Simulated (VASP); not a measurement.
# Timings for Li3Au: PBE, HSE06 and more

The system is a crystal of composition Li3Au. A run at the HSE06 level (4 atoms, 3×3×3 k mesh) finished in 7.4 min in VASP, with 1 MPI rank on an AMD EPYC 7R13 (Zen 3). Every run below took under ten minutes.

Starting cell: 4 atoms, space group Fm-3m, edges of 4.456 Å, angles of 60°, 15.64 Å³ per atom. Relaxations of cell and atoms, computed with VASP 6.6.1. Settings: no spin polarisation.

| Method | Basis | k mesh | Relaxed volume (Å³/atom) | Gap (eV) | Wall time | Hardware |
| --- | --- | --- | --- | --- | --- | --- |
| LDA | PAW (Au, Li_sv), 750 eV | 12×12×12 | 14.16 | none | 3.4 min | 1 MPI rank, AMD EPYC (Zen 5) |
| PBE | PAW (Au, Li_sv), 600 eV | 12×12×12 | 15.53 | none | 3.6 min | 1 MPI rank, Intel Xeon Platinum 8488C (Sapphire Rapids) |
| r²SCAN | PAW (Au, Li_sv), 600 eV | 9×9×9 | 15.19 | none | 5.9 min | 1 MPI rank, Intel Xeon Platinum 8559C (Emerald Rapids) |

No ratio to PBE is drawn for r²SCAN, since the runs differ in hardware and settings. The time of r²SCAN includes a first step with PBE, which took 17 s.

Another cell: 4 atoms, space group Fm-3m, edges of 4.491 Å, angles of 60°, 16.01 Å³ per atom. Single point, computed with VASP 6.6.1. Settings: plane waves to 650 eV with PAW (Au, Li_sv); a 3×3×3 k mesh; no spin polarisation. HSE06 took 7.4 min with 1 MPI rank on an AMD EPYC 7R13 (Zen 3). Result: no gap, pressure −0.2 GPa.

The time of HSE06 includes a first step with PBE, which took 15 s.

Each step of the HSE06 run was launched with `mpirun -np 1 vasp_std > vasp.out`.

Each time is the wall time of a single run on a shared host, where other jobs can slow it. The 3×3×3 mesh is coarse, and a denser one would cost more. The results hold for the settings shown, and need not be converged.
